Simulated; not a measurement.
# The cost of calculations on C4H3F7O

C4H3F7O (SMILES FC(F)COC(F)(F)C(F)(F)F) has 15 atoms, and is taken here as neutral and with spin multiplicity 1. A run at the CCSD(T)/def2-TZVPP level (414 basis functions) finished in 36 s, on one NVIDIA H100 GPU and 4 threads of an AMD EPYC 7R13 (Zen 3).

Neighbour distances: C–F 1.33 to 1.35 Å, C–O 1.34 to 1.42 Å, C–C 1.51 to 1.55 Å, C–H 1.09 Å. Single points, computed with an electronic-structure code. Hardware for each run: one NVIDIA H100 GPU and 4 threads of an AMD EPYC 7R13 (Zen 3).

| Method | Basis | Energy (hartree) | Correlation energy (hartree) | HOMO–LUMO gap (eV) | Dipole (D) | Wall time | Notes |
| --- | --- | --- | --- | --- | --- | --- | --- |
| BLYP-D4 | def2-TZVPP (414 functions) | −928.66943 | – | 8.44 | – | 2.2 s |  |
| revPBE-D4 | def2-TZVPP (414 functions) | −928.49367 | – | 8.47 | – | 2.4 s |  |
| B97M-V | def2-TZVPP (414 functions) | −928.50139 | – | 9.37 | – | 3.5 s |  |
| r²SCAN-D4 | def2-TZVPP (414 functions) | −928.37530 | – | 9.26 | 1.42 | 2.5 s | also forces |
| HSE06-D4 | def2-TZVPP (414 functions) | −927.82607 | – | 10.53 | – | 3.9 s |  |
| PBE0-D4 | def2-TZVPP (414 functions) | −927.86536 | – | 11.32 | – | 2.1 s |  |
| ωB97X-V | def2-TZVPP (414 functions) | −928.47907 | – | 15.86 | – | 6.0 s |  |
| PBE-QIDH | def2-TZVPP (414 functions) | −927.73878 | – | – | – | 3.1 s | 12 frozen orbitals |
| MP2 | def2-QZVPP (774 functions) | −927.43773 | −2.82832 | – | – | 5.5 s | 12 frozen orbitals |
| RPA@PBE | def2-TZVPP (414 functions) | −928.32818 | −3.91311 | – | – | 5.5 s | 12 frozen orbitals |
| CCSD(T) | def2-TZVPP (414 functions) | −927.27596 | −2.70622 | – | – | 36 s | 12 frozen orbitals |

No ratio to BLYP-D4/def2-TZVPP is drawn for the higher levels, because of different settings or a GPU on a shared host.

The CCSD(T)/def2-TZVPP run was launched with `dft run in.yaml --threads 4 --pin off --events-out ev --progress --plain --max-ram 46080MiB --backend cuda --devices 0, --max-vram 37GiB`.

Each time is the wall time of a single run on a host shared with other jobs, which makes it rough. Other jobs may have used the GPU too. The times of the program are those of a development build of December 2026. Unless noted, its times include a search for a lower state from other starts. The results hold for the settings shown, and need not be converged.
